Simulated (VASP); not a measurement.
# MoPb3 at 2 levels of theory: results, times and hardware

The system is a crystal of composition MoPb3. A run at the r²SCAN level (4 atoms, 7×7×7 k mesh) needed 3.5 min in VASP, with 1 MPI rank on an Intel Xeon.

Starting cell: 4 atoms, space group Pm-3m, edges of 4.715 Å, angles of 90°, 26.21 Å³ per atom. Relaxation of cell and atoms, computed with VASP 6.6.1. Settings: plane waves to 600 eV with PAW (Mo_sv, Pb_d); a 10×10×10 k mesh; no spin polarisation. PBE took 5.0 min with 1 MPI rank on an AMD EPYC 9R45 (Zen 5). Result: relaxed volume 25.66 Å³/atom, no gap.

Another cell: 4 atoms, space group Pm-3m, edges of 4.780 Å, angles of 90°, 27.31 Å³ per atom. Single point, run with VASP 6.6.1. Settings: plane waves to 550 eV with PAW (Mo_sv, Pb_d); a 7×7×7 k mesh; no spin polarisation. r²SCAN took 3.5 min with 1 MPI rank on an Intel Xeon. Result: no gap, pressure −5.2 GPa.

The time of r²SCAN includes a first step with PBE, which took 52 s.

Each step of the r²SCAN run was launched with `mpirun -np 1 vasp_std > vasp.out`.

Each time is the wall time of a single run on a host shared with other jobs, which makes it rough. The results hold for the settings shown, and need not be converged.
